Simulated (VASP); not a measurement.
# HfIr at 3 levels of theory: results, times and hardware

The system is a crystal of composition HfIr. A run at the r²SCAN level (2 atoms, 6×6×6 k mesh) took 46 s in VASP, with 1 MPI rank on an Intel Xeon Platinum 8488C (Sapphire Rapids).

Cell: 2 atoms, space group P4/mmm, edges of 3.106, 3.106 and 3.634 Å, angles of 90°, 17.53 Å³ per atom. Single points with forces and stress, run with VASP 6.6.1. Settings: no spin polarisation.

| Method | Basis | k mesh | Gap (eV) | Pressure (GPa) | Wall time | Hardware | Notes |
| --- | --- | --- | --- | --- | --- | --- | --- |
| PBE | PAW (Hf_pv, Ir), 520 eV | 18×18×14 | none | −0.5 | 77 s | 1 MPI rank, Intel Xeon 6975P-C (Granite Rapids) |  |
| PBEsol | PAW (Hf_pv, Ir), 520 eV | 6×6×6 | none | −7.5 | 7.8 s | 1 MPI rank, Intel Xeon 6975P-C (Granite Rapids) |  |
| r²SCAN | PAW (Hf_pv, Ir), 550 eV | 6×6×6 | none | −3.8 | 46 s | 1 MPI rank, Intel Xeon Platinum 8488C (Sapphire Rapids) | also fields on a grid |

No ratio to PBE is drawn for r²SCAN, since the runs differ in hardware and settings. The time of r²SCAN includes a first step with PBE, which took 10 s. A busy host probably lengthened the run of r²SCAN.

Each step of the r²SCAN run was launched with `mpirun -np 1 vasp_std > vasp.out`.

Each time is the wall time of a single run on a shared host, where other jobs can slow it. The results hold for the settings shown, and need not be converged.
